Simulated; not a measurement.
How long does CCSD(T) take for C3H7NO2Si2?

C3H7NO2Si2 (SMILES N#CC1CO[SiH2]O[SiH2]1) has 15 atoms, and is taken here as neutral and with spin multiplicity 1. A run at the CCSD(T)/def2-SVP level (155 basis functions) took 38 s, on 4 threads of an Arm Neoverse V1. Every run below took under a minute.

Neighbour distances include: Si–O 1.67 Å, Si–C 1.92 Å, C–O 1.41 Å, C–N 1.16 Å. Single points, run with an electronic-structure code. Each one ran with 4 threads of an Arm Neoverse V1.

Method   Basis                       Energy (hartree)  Correlation energy (hartree)  Wall time  Notes
MP2      def2-TZVPP (368 functions)  −901.38089        −1.37011                      12 s       16 frozen orbitals
CCSD(T)  def2-SVP (155 functions)    −900.60389        −1.19433                      38 s       16 frozen orbitals

No cost ratio is given, since the runs differ in settings.

Another geometry was used too. Neighbour distances include: Si–O 1.62 to 1.64 Å, Si–C 1.93 Å, C–O 1.40 Å, C–N 1.15 Å. Single point, run with an electronic-structure code. Settings: def2-SVP (155 functions); no search from other starts. r²SCAN-D4 took 2.4 s on 4 threads of an Arm Neoverse V1. Result: energy −902.15503 hartree.

The CCSD(T)/def2-SVP run was launched with:
    dft run input.yaml --threads 4 --pin off --max-ram 7830MiB --events-out events.jsonl --progress --plain --runs-dir runs

Each time is the wall time of a single run on a shared host, where other jobs can slow it. The times of the program are those of a development build of December 2026. Unless noted, its times include a search for a lower state from other starts. The results hold for the settings shown, and need not be converged.
